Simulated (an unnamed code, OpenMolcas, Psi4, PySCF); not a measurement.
What PBE and CCSD(T) cost for CHFO

CHFO (SMILES O=CF) has 4 atoms, and is taken here as neutral and with spin multiplicity 1.

Neighbour distances: C–F 1.34 Å, C–O 1.17 Å, C–H 1.10 Å. Single points, computed with the unnamed code.

Method         Basis                     Energy (hartree)  Correlation energy (hartree)  Wall time  Hardware                                                Notes
PBE            def2-SVP (47 functions)   −213.39086        –                             0.46 s     1 thread, Intel Xeon at 2.7 GHz
SVWN5          def2-SVP (47 functions)   −212.09130        –                             0.47 s     1 thread, Intel Xeon at 2.7 GHz
B97M-V         def2-SVP (47 functions)   −213.53632        –                             2.7 s      1 thread, Intel Xeon at 2.7 GHz
r²SCAN-D3(BJ)  def2-SVP (47 functions)   −213.50304        –                             1.6 s      1 thread, Intel Xeon at 2.7 GHz
HF             def2-SVP (47 functions)   −212.57955        –                             0.33 s     1 thread, Intel Xeon at 2.7 GHz
B3LYP          def2-SVP (47 functions)   −213.60479        –                             0.87 s     1 thread, Intel Xeon at 2.7 GHz
ωB97M-V        def2-SVP (47 functions)   −213.54342        –                             3.3 s      1 thread, Intel Xeon at 2.7 GHz
ωB97X          def2-SVP (47 functions)   −213.55321        –                             1.4 s      1 thread, Intel Xeon at 2.7 GHz
B2PLYP         def2-SVP (47 functions)   −213.42922        –                             1.0 s      1 thread, Intel Xeon at 2.7 GHz                         3 frozen orbitals
MP2            def2-SVP (47 functions)   −213.07380        −0.49425                      0.22 s     1 thread, Intel Xeon at 2.7 GHz                         3 frozen orbitals
RPA@PBE        def2-SVP (47 functions)   −213.28321        −0.73495                      0.98 s     1 thread, Intel Xeon at 2.7 GHz                         3 frozen orbitals
CCSD(T)        def2-SVP (47 functions)   −213.09675        −0.51720                      1.0 s      1 thread, Intel Xeon at 2.7 GHz                         3 frozen orbitals
CCSD(T)        def2-SVPD (74 functions)  −213.13461        −0.54129                      4.2 s      1 thread, Intel Xeon at 2.5 GHz (Skylake/Cascade Lake)  3 frozen orbitals
CCSDT          STO-3G (16 functions)     −209.98606        −0.15941                      0.30 s     1 thread, Arm Neoverse V1                               3 frozen orbitals
CCSDT(Q)       STO-3G (16 functions)     −209.98628        −0.15963                      0.34 s     1 thread, Arm Neoverse V1                               3 frozen orbitals
CCSDTQ         STO-3G (16 functions)     −209.98624        −0.15959                      7.5 s      1 thread, Arm Neoverse V1                               3 frozen orbitals
full CI        STO-3G (16 functions)     −209.98625        –                             1.9 s      1 thread, Arm Neoverse V1                               3 frozen orbitals

At the same numerical settings on the same kind of machine, ωB97M-V/def2-SVP took about 1.2 times as long as B97M-V/def2-SVP, and B2PLYP/def2-SVP about 0.39 times. A ratio under one can come from fewer iterations or a quieter host. No ratio to B97M-V/def2-SVP is drawn for some of the others, because of different hardware or settings or a very short run. MP2/def2-SVP gives 96 % of the correlation energy of CCSD(T)/def2-SVP.

The geometry is the same as above. Single points, run with PySCF 2.14.0. Settings: STO-3G (16 functions). Each one ran with 1 thread of an Arm Neoverse V1.

Method   Energy (hartree)  Correlation energy (hartree)  HOMO–LUMO gap (eV)  Dipole (D)  Notes
PBE      −210.55504        –                             5.45                1.28
r²SCAN   −210.70788        –                             6.03                1.33
HF       −209.82665        –                             18.43               1.47
B3LYP    −210.75366        –                             7.92                1.32
B2PLYP   −210.50336        –                             –                   –           3 frozen orbitals
MP2      −209.95773        −0.13108                      –                   –           3 frozen orbitals
CISD     −209.97262        −0.14597                      –                   –           3 frozen orbitals
CCSD(T)  −209.98497        −0.15832                      –                   –           3 frozen orbitals
CCSDT    −209.98606        −0.15941                      –                   –           3 frozen orbitals

No ratio to PBE is drawn for the higher levels, because of a very short run. CCSDT lies 1.09 millihartree below CCSD(T).

Neighbour distances: C–F 1.34 Å, C–O 1.17 Å, C–H 1.10 Å. Single points, run with Psi4 1.11. Settings: def2-TZVPP (107 functions).

Method      Energy (hartree)  Correlation energy (hartree)  HOMO–LUMO gap (eV)  Dipole (D)  Hardware                                       Notes
revPBE      −213.80229        –                             5.73                1.93        1 thread, Intel Xeon 6975P-C (Granite Rapids)  also forces
M06-L       −213.83258        –                             6.31                1.92        1 thread, Intel Xeon 6975P-C (Granite Rapids)  also forces
HF          −212.84396        –                             17.46               2.45        1 thread, Intel Xeon at 2.7 GHz                also forces
BHLYP       −213.76556        –                             11.60               2.25        1 thread, Intel Xeon 6975P-C (Granite Rapids)  also forces
DSD-PBEP86  −213.56037        –                             –                   –           1 thread, Intel Xeon 6975P-C (Granite Rapids)  3 frozen orbitals; density fitting for correlation
MP2         −213.47804        −0.63408                      –                   –           1 thread, Intel Xeon at 2.7 GHz                3 frozen orbitals
MP3         −213.47404        −0.63008                      –                   –           1 thread, Intel Xeon 6975P-C (Granite Rapids)  3 frozen orbitals
CCSD(T)     −213.50543        −0.66147                      –                   –           1 thread, Intel Xeon 6975P-C (Granite Rapids)  3 frozen orbitals

MP2 gives 96 % of the correlation energy of CCSD(T).

Neighbour distances: C–F 1.34 Å, C–O 1.17 Å, C–H 1.10 Å. Single points, computed with OpenMolcas 26.06. Hardware for each run: 1 thread of an Arm Neoverse V1.

Method   Basis                        Energy (hartree)  Correlation energy (hartree)  HOMO–LUMO gap (eV)  Dipole (D)  Notes
PBE      STO-3G (16 functions)        −210.55504        –                             5.45                1.28
r²SCAN   STO-3G (16 functions)        −210.70789        –                             6.03                1.33
HF       STO-3G (16 functions)        −209.82665        –                             18.43               1.47
B3LYP    STO-3G (16 functions)        −210.75366        –                             7.92                1.32
B2PLYP   STO-3G (16 functions)        −210.50336        –                             –                   –           3 frozen orbitals
MP2      STO-3G (16 functions)        −209.95773        −0.13108                      –                   –           3 frozen orbitals
CISD     STO-3G (16 functions)        −209.97262        −0.14597                      –                   –           3 frozen orbitals
CCSD(T)  ANO-RCC-VDZP (47 functions)  −213.51829        −0.53283                      –                   –           DKH2

The CCSD(T)/def2-TZVPP run was launched with:
    psi4 -i job.inp -o job.out -n 1

Each time is the wall time of a single run on a host shared with other jobs, which makes it rough. The times of the unnamed code are those of a development build of December 2026. Unless noted, its times include a search for a lower state from other starts. Results belong to these settings; their convergence is not shown here.
